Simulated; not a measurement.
# Ge3As4 at 2 levels of theory: results, times and hardware

The system is a crystal of composition Ge3As4. A relaxation of cell and atoms at the r²SCAN+rVV10 level (7 atoms, 6×6×6 k mesh) finished in 1.7 min, on 4 threads of an Arm Neoverse V2.

Starting cell: 7 atoms, space group R3m, edges of 8.529 Å, angles of 31.5°, 21.47 Å³ per atom. Relaxation of cell and atoms, computed with an electronic-structure code. Settings: plane waves to 500 eV with PAW; a 6×6×6 k mesh; no spin polarisation. r²SCAN+rVV10 took 1.7 min on 4 threads of an Arm Neoverse V2. Result: relaxed volume 21.93 Å³/atom, no gap.

Starting cell: 7 atoms, space group P1, edges of 8.507, 8.465 and 8.467 Å, angles of 31.3°, 32.1° and 32.2°, 21.58 Å³ per atom. Relaxation of cell and atoms, run with an electronic-structure code. Further output: fields on a grid. Settings: plane waves to 420 eV with PAW; a 4×4×4 k mesh; no spin polarisation. PBEsol took 61 s on 4 threads of an Arm Neoverse V2. Result: relaxed volume 21.12 Å³/atom, no gap.

The r²SCAN+rVV10 run was launched with `dft run input.yaml --threads 4 --pin off --max-ram 4608MiB --backend cpu --events-out ev --progress --plain --runs-dir out`.

Times are wall-clock times, each measured once on a shared host, where other jobs can slow it. The program was a development build of December 2026, and later builds may differ in speed. Results belong to these settings; their convergence is not shown here.
